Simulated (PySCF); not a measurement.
# What PBE and B3LYP cost for C6H12O2

C6H12O2 (SMILES COC1CCCCO1) has 20 atoms, and is taken here as neutral and with spin multiplicity 1. A run at the B3LYP/def2-TZVP level (320 basis functions) finished in 32 s in PySCF, on 1 thread of an Arm Neoverse V1.

Neighbour distances: C–O 1.40 to 1.41 Å, C–C 1.52 Å, C–H 1.10 to 1.11 Å. Single points, computed with PySCF 2.14.0 (with in-house routines). Settings: def2-TZVP (320 functions); density fitting. Each run used 1 thread of an Arm Neoverse V1.
- BLYP: 69 s; energy −386.27957 hartree, HOMO–LUMO gap 6.26 eV, dipole 0.39 D
- PBE: 70 s; energy −385.95933 hartree, HOMO–LUMO gap 6.35 eV, dipole 0.39 D
- TPSS: 83 s; energy −386.50385 hartree, HOMO–LUMO gap 6.68 eV, dipole 0.38 D
- B3LYP: 32 s; energy −386.45273 hartree, HOMO–LUMO gap 8.15 eV, dipole 0.39 D
- BHandHLYP: 27 s; energy −386.21998 hartree, HOMO–LUMO gap 10.80 eV, dipole 0.38 D
- PBE0: 33 s; energy −386.00010 hartree, HOMO–LUMO gap 8.70 eV, dipole 0.38 D

With matching settings and hardware, TPSS took about 1.2 times as long as PBE, and PBE0 about 0.47 times. A ratio under one can come from fewer iterations or a quieter host.

Times are wall-clock times, each measured once on a shared host, where other jobs can slow it. Results belong to these settings; their convergence is not shown here.
